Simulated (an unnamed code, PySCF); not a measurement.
# How long does CCSDT(Q) take for CO?

CO has 2 atoms, and is taken here with a charge of −1 and with spin multiplicity 2. A run at the CCSDT(Q)/aug-cc-pVTZ level (92 basis functions) took 39 s in the unnamed code, on one NVIDIA H100 GPU and 2 threads of an AMD EPYC 7R13 (Zen 3). Every run below took under a minute.

Neighbour distances: C–O 1.16 Å. Single points, run with the unnamed code. Settings: aug-cc-pVTZ (92 functions).

| Method | Energy (hartree) | Correlation energy (hartree) | Wall time | Hardware | Notes |
| --- | --- | --- | --- | --- | --- |
| BLYP | −113.30742 | – | 7.0 s | 1 × NVIDIA H100 + 2 threads, AMD EPYC 7R13 (Zen 3) | unrestricted |
| PBE | −113.19527 | – | 3.9 s | 1 × NVIDIA H100 + 2 threads, AMD EPYC 7R13 (Zen 3) | unrestricted |
| r²SCAN | −113.25657 | – | 3.0 s | 1 × NVIDIA H100 + 2 threads, AMD EPYC 7R13 (Zen 3) | unrestricted; also forces |
| HF | −112.71055 | – | 2.8 s | 1 thread, AMD EPYC 7R13 (Zen 3) | unrestricted |
| B3LYP | −113.32047 | – | 3.3 s | 1 × NVIDIA H100 + 2 threads, AMD EPYC 7R13 (Zen 3) | unrestricted |
| PBE0 | −113.18573 | – | 2.8 s | 1 × NVIDIA H100 + 2 threads, AMD EPYC 7R13 (Zen 3) | unrestricted; also forces |
| ωB97M-V | −113.28296 | – | 2.8 s | 1 × NVIDIA H100 + 2 threads, AMD EPYC 7R13 (Zen 3) | unrestricted; also forces |
| B2PLYP | −113.23828 | – | 4.5 s | 1 × NVIDIA H100 + 2 threads, AMD EPYC 7R13 (Zen 3) | 2 frozen orbitals; unrestricted |
| RPA@PBE | −113.27632 | −0.58900 | 7.0 s | 1 × NVIDIA H100 + 2 threads, AMD EPYC 7R13 (Zen 3) | 2 frozen orbitals; unrestricted |
| BCCD(T) | −113.10619 | −0.39646 | 8.0 s | 1 × NVIDIA H100 + 2 threads, AMD EPYC 7R13 (Zen 3) | 2 frozen orbitals; restricted open-shell |
| CCSDT(Q) | −113.10739 | −0.39684 | 39 s | 1 × NVIDIA H100 + 2 threads, AMD EPYC 7R13 (Zen 3) | 2 frozen orbitals; unrestricted |

No ratio to PBE is drawn for the higher levels, because of different settings or searches for a lower state. The highest filled level lies above zero in at least one run, where the extra charge is then held only by the finite basis. The T1 diagnostic reaches 0.048, so coupled cluster is less dependable here than usual.

Another geometry was used too. Neighbour distances: C–O 1.13 Å. Single points, computed with PySCF 2.14.0 (with in-house routines). Settings: unrestricted.

| Method | Basis | Energy (hartree) | Correlation energy (hartree) | Hardware | Notes |
| --- | --- | --- | --- | --- | --- |
| PBE-D3(BJ) | ma-def2-TZVP (70 functions) | −113.19952 | – | 1 thread, Intel Xeon Platinum 8581C (Emerald Rapids) | density fitting |
| r²SCAN-D3(BJ) | ma-def2-TZVP (70 functions) | −113.25995 | – | 1 thread, Intel Xeon Platinum 8581C (Emerald Rapids) | density fitting |
| HF | aug-cc-pVTZ (92 functions) | −112.71292 | – | 1 thread, Arm Neoverse V2 | density fitting |
| HSE06 | ma-def2-TZVP (70 functions) | −113.20190 | – | 1 thread, Intel Xeon Platinum 8581C (Emerald Rapids) | density fitting |
| MP2 | aug-cc-pVTZ (92 functions) | −113.08113 | −0.36811 | 1 thread, Arm Neoverse V2 | 2 frozen orbitals |
| CCSD(T) | aug-cc-pVTZ (92 functions) | −113.10111 | −0.38809 | 1 thread, Arm Neoverse V2 | 2 frozen orbitals |

No ratio to PBE-D3(BJ)/ma-def2-TZVP is drawn for the higher levels, because of different hardware or settings or a very short run. The highest filled level lies above zero in at least one run, where the extra charge is then held only by the finite basis. MP2/aug-cc-pVTZ gives 95 % of the correlation energy of CCSD(T)/aug-cc-pVTZ.

The CCSDT(Q)/aug-cc-pVTZ run was launched with `dft run in.yaml --threads 2 --pin off --events-out ev --progress --plain --max-ram 16896MiB --backend cuda --devices 0, --max-vram 18GiB`.

Each time is the wall time of a single run on a host shared with other jobs, which makes it rough. Other jobs may have used the GPU too. The times of the unnamed code are those of a development build of December 2026. Unless noted, its times include a search for a lower state from other starts. The results hold for the settings shown, and need not be converged.
